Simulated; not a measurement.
# The cost of calculations on C3H9NSeSi

C3H9NSeSi (SMILES NC1C[SiH2][Se]C1) has 15 atoms, and is taken here as neutral and with spin multiplicity 1. A run at the CCSD(T)/def2-SVP level (151 basis functions) took 40 s, on 4 threads of an Arm Neoverse V1.

Neighbour distances include: Si–Se 2.31 Å, C–Se 2.01 Å, Si–C 1.91 Å, C–N 1.46 Å. Single points, run with an electronic-structure code. Hardware for each run: 4 threads of an Arm Neoverse V1.

| Method | Basis | Energy (hartree) | Correlation energy (hartree) | Wall time | Notes |
| --- | --- | --- | --- | --- | --- |
| MP2 | def2-TZVPP (340 functions) | −2863.29627 | −1.12650 | 12 s | 18 frozen orbitals |
| CCSD(T) | def2-SVP (151 functions) | −2862.59436 | −1.01868 | 40 s | 18 frozen orbitals |

No cost ratio is given, since the runs differ in settings.

Another geometry was used too. Neighbour distances include: Si–Se 2.28 Å, C–Se 1.98 Å, Si–C 1.91 Å, C–N 1.45 Å. Single point, run with an electronic-structure code. Settings: def2-SVP (151 functions); no search from other starts. r²SCAN-D4 took 2.9 s on 4 threads of an Arm Neoverse V1. Result: energy −2864.91527 hartree.

The CCSD(T)/def2-SVP run was launched with `dft run input.yaml --threads 4 --pin off --max-ram 7830MiB --events-out events.jsonl --progress --plain --runs-dir runs`.

Times are wall-clock times, each measured once on a shared host, where other jobs can slow it. The times of the program are those of a development build of December 2026. Unless noted, its times include a search for a lower state from other starts. Results belong to these settings; their convergence is not shown here.
